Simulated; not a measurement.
# What PBE and PBE0 cost for Nb2H10O10

Nb2H10O10 has 22 atoms, and is taken here as neutral and with spin multiplicity 3, which need not be its ground state. A run at the PBE0-D4/def2-SVP level (252 basis functions) finished in 38 s, on 4 threads of an Intel Xeon Platinum 8488C (Sapphire Rapids). Every run below took under a minute.

Neighbour distances: Nb–Nb 3.49 Å, Nb–O 1.89 to 2.29 Å, O–H 0.97 to 1.00 Å. Single points, run with an electronic-structure code. Settings: def2-SVP (252 functions); unrestricted; no search from other starts; core potential. Each one ran with 4 threads of an Intel Xeon Platinum 8488C (Sapphire Rapids).

| Method | Energy (hartree) | Wall time | Notes |
| --- | --- | --- | --- |
| PBE-D4 | −871.31286 | 28 s | started from an earlier run |
| r²SCAN-D4 | −871.72886 | 26 s | started from an earlier run |
| PBE0-D4 | −871.17663 | 38 s |  |

No ratio to PBE-D4 is drawn for r²SCAN-D4 or PBE0-D4, because of different settings or a start from an earlier run.

The PBE0-D4 run was launched with `dft run in.yaml --threads 4 --pin off --events-out ev --progress --plain --max-ram 6963MiB`.

Each time is the wall time of a single run on a host shared with other jobs, which makes it rough. The program was a development build of December 2026, and later builds may differ in speed. Results belong to these settings; their convergence is not shown here.
